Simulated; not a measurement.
# Timings for CH2BrInSi: HF and r²SCAN

CH2BrInSi (SMILES C=[Si-][In+][Br]) has 6 atoms, and is taken here as neutral and with spin multiplicity 1. A run at the r²SCAN-D4/def2-SVP level (100 basis functions) finished in 6.3 s, on 1 thread of an AMD EPYC 7R43 (Zen 3).

Neighbour distances: In–Br 2.64 Å, In–Si 3.03 Å, Si–C 1.76 Å, C–H 1.08 Å. Single points, run with an electronic-structure code. Each run used 1 thread of an AMD EPYC 7R43 (Zen 3).

| Method | Basis | Energy (hartree) | Wall time | Notes |
| --- | --- | --- | --- | --- |
| r²SCAN-D4 | def2-SVP (100 functions) | −3092.66744 | 6.3 s | no search from other starts; core potential |
| HF | STO-3G (61 functions) | −8551.62534 | 3.3 s |  |

No cost ratio is given, since the runs differ in settings.

The r²SCAN-D4/def2-SVP run was launched with `dft run input.yaml --threads 1 --pin off --max-ram 2610MiB --events-out events.jsonl --progress --plain --runs-dir runs`.

Times are wall-clock times, each measured once on a host shared with other jobs, which makes it rough. The times of the program are those of a development build of December 2026. Unless noted, its times include a search for a lower state from other starts. The results hold for the settings shown, and need not be converged.
